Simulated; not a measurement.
# The cost of calculations on C2H6AlCl

C2H6AlCl has 10 atoms, and is taken here as neutral and with spin multiplicity 1. A run at the CCSD(T)/def2-TZVPP level (230 basis functions) finished in 2.0 min, on 2 threads of an Arm Neoverse V1. Every run below took under five minutes.

Neighbour distances: Al–Cl 2.13 Å, C–C 1.34 Å, Al–H 1.58 Å, C–H 1.08 to 1.09 Å. No bond of normal length joins AlH2Cl and C2H4, which come within 2.49 Å. Single points, run with an electronic-structure code. Each run used 2 threads of an Arm Neoverse V1.

| Method | Basis | Energy (hartree) | Correlation energy (hartree) | HOMO–LUMO gap (eV) | Dipole (D) | Wall time | Notes |
| --- | --- | --- | --- | --- | --- | --- | --- |
| LDA | def2-TZVPP (230 functions) | −779.21489 | – | 4.06 | – | 2.2 s |  |
| BLYP-D4 | def2-TZVPP (230 functions) | −782.50269 | – | 4.21 | – | 3.2 s |  |
| B97M-V | def2-TZVPP (230 functions) | −782.36695 | – | 4.80 | – | 16 s |  |
| r²SCAN-D4 | def2-TZVPP (230 functions) | −782.42856 | – | 4.67 | 3.65 | 7.5 s | also forces |
| CAM-B3LYP-D4 | def2-TZVPP (230 functions) | −782.51237 | – | 8.98 | – | 6.0 s |  |
| HSE06-D4 | def2-TZVPP (230 functions) | −782.15216 | – | 5.65 | – | 6.5 s |  |
| PBE0-D4 | def2-TZVPP (230 functions) | −782.17174 | – | 6.44 | – | 5.5 s |  |
| PBE-QIDH | def2-TZVPP (230 functions) | −781.98429 | – | – | – | 9.0 s | 12 frozen orbitals |
| MP2 | def2-QZVPP (434 functions) | −781.42515 | −0.66401 | – | – | 39 s | 12 frozen orbitals |
| RPA@PBE | def2-TZVPP (230 functions) | −781.76498 | −1.07473 | – | – | 7.5 s | 12 frozen orbitals |
| CCSD(T) | def2-TZVPP (230 functions) | −781.43380 | −0.69639 | – | – | 2.0 min | 12 frozen orbitals |

With matching settings and hardware, PBE-QIDH/def2-TZVPP took about 4.2 times as long as LDA/def2-TZVPP, RPA@PBE/def2-TZVPP about 3.5 times and CCSD(T)/def2-TZVPP about 56 times. No ratio to LDA/def2-TZVPP is drawn for r²SCAN-D4/def2-TZVPP or MP2/def2-QZVPP, since the runs differ in settings.

The CCSD(T)/def2-TZVPP run was launched with `dft run in.yaml --threads 2 --pin off --events-out ev --progress --plain --max-ram 4352MiB`.

Each time is the wall time of a single run on a shared host, where other jobs can slow it. The times of the program are those of a development build of December 2026. Unless noted, its times include a search for a lower state from other starts. Results belong to these settings; their convergence is not shown here.
